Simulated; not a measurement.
# C4H10N2: results and run times by method

C4H10N2 (SMILES NC1CCC1N) has 16 atoms, and is taken here as neutral and with spin multiplicity 1. A run at the CCSD(T)/def2-SVP level (134 basis functions) needed 31 s, on 2 threads of an Arm Neoverse V2.

Neighbour distances: C–N 1.44 to 1.45 Å, C–C 1.54 to 1.55 Å, N–H 1.02 Å, C–H 1.10 to 1.11 Å. Single points, run with an electronic-structure code. Hardware for each run: 2 threads of an Arm Neoverse V2.

| Method | Basis | Energy (hartree) | Correlation energy (hartree) | Wall time | Notes |
| --- | --- | --- | --- | --- | --- |
| MP2 | def2-TZVPP (326 functions) | −267.36923 | −1.11314 | 13 s | 6 frozen orbitals |
| CCSD(T) | def2-SVP (134 functions) | −266.95503 | −0.99744 | 31 s | 6 frozen orbitals |

No cost ratio is given, since the runs differ in settings.

Another geometry was used too. Neighbour distances: C–N 1.45 Å, C–C 1.53 to 1.54 Å, N–H 1.01 Å, C–H 1.09 to 1.10 Å. Single point, computed with an electronic-structure code. Settings: def2-SVP (134 functions); no search from other starts. r²SCAN-D4 took 2.7 s on 2 threads of an Arm Neoverse V2. Result: energy −267.55093 hartree, HOMO–LUMO gap 6.92 eV.

The CCSD(T)/def2-SVP run was launched with `dft run input.yaml --threads 2 --pin off --max-ram 5220MiB --events-out events.jsonl --progress --plain --runs-dir runs`.

Each time is the wall time of a single run on a host shared with other jobs, which makes it rough. The times of the program are those of a development build of December 2026. Unless noted, its times include a search for a lower state from other starts. The results hold for the settings shown, and need not be converged.
